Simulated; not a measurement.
# What PBE and CCSD(T) cost for CH3ClFGa

CH3ClFGa has 7 atoms, and is taken here as neutral and with spin multiplicity 1. A run at the CCSD(T)/def2-TZVPP level (194 basis functions) took 48 s, on 4 threads of an Arm Neoverse V2. Every run below took under a minute.

Neighbour distances: Ga–Cl 2.13 Å, Ga–F 1.75 Å, Ga–C 1.94 Å, C–H 1.09 Å. The geometry need not be a minimum. Single points, run with an electronic-structure code. Each one ran with 4 threads of an Arm Neoverse V2.

| Method | Basis | Energy (hartree) | Correlation energy (hartree) | HOMO–LUMO gap (eV) | Wall time | Notes |
| --- | --- | --- | --- | --- | --- | --- |
| BLYP-D4 | def2-TZVPP (194 functions) | −2525.04183 | – | – | 1.1 s |  |
| PBE-D4 | def2-TZVPP (194 functions) | −2524.36754 | – | – | 1.2 s |  |
| B97M-V | def2-TZVPP (194 functions) | −2524.47137 | – | – | 5.0 s |  |
| r²SCAN-D4 | def2-TZVPP (194 functions) | −2524.89200 | – | – | 2.7 s |  |
| B3LYP-D4 | def2-TZVPP (194 functions) | −2525.07170 | – | – | 1.6 s |  |
| PBE0-D4 | def2-TZVPP (194 functions) | −2524.45024 | – | 8.05 | 1.8 s |  |
| ωB97M-V | def2-TZVPP (194 functions) | −2524.82133 | – | – | 5.5 s |  |
| B2PLYP | def2-TZVPP (194 functions) | −2524.41342 | – | – | 2.8 s | 16 frozen orbitals |
| MP2 | def2-QZVPP (363 functions) | −2523.19375 | −1.14102 | – | 9.0 s | 16 frozen orbitals |
| RPA@PBE | def2-TZVPP (194 functions) | −2523.24121 | −1.31400 | – | 2.5 s | 16 frozen orbitals |
| CCSD(T) | def2-TZVPP (194 functions) | −2522.88574 | −0.89276 | – | 48 s | 16 frozen orbitals |

With matching settings and hardware, B2PLYP/def2-TZVPP took about 2.3 times as long as PBE-D4/def2-TZVPP, RPA@PBE/def2-TZVPP about 2.1 times and CCSD(T)/def2-TZVPP about 40 times. No ratio to PBE-D4/def2-TZVPP is drawn for MP2/def2-QZVPP, since the runs differ in settings.

The CCSD(T)/def2-TZVPP run was launched with `dft run in.yaml --threads 4 --pin off --events-out ev --progress --plain --max-ram 9574MiB`.

Each time is the wall time of a single run on a shared host, where other jobs can slow it. The program was a development build of December 2026, and later builds may differ in speed. Unless noted, its times include a search for a lower state from other starts. Results belong to these settings; their convergence is not shown here.
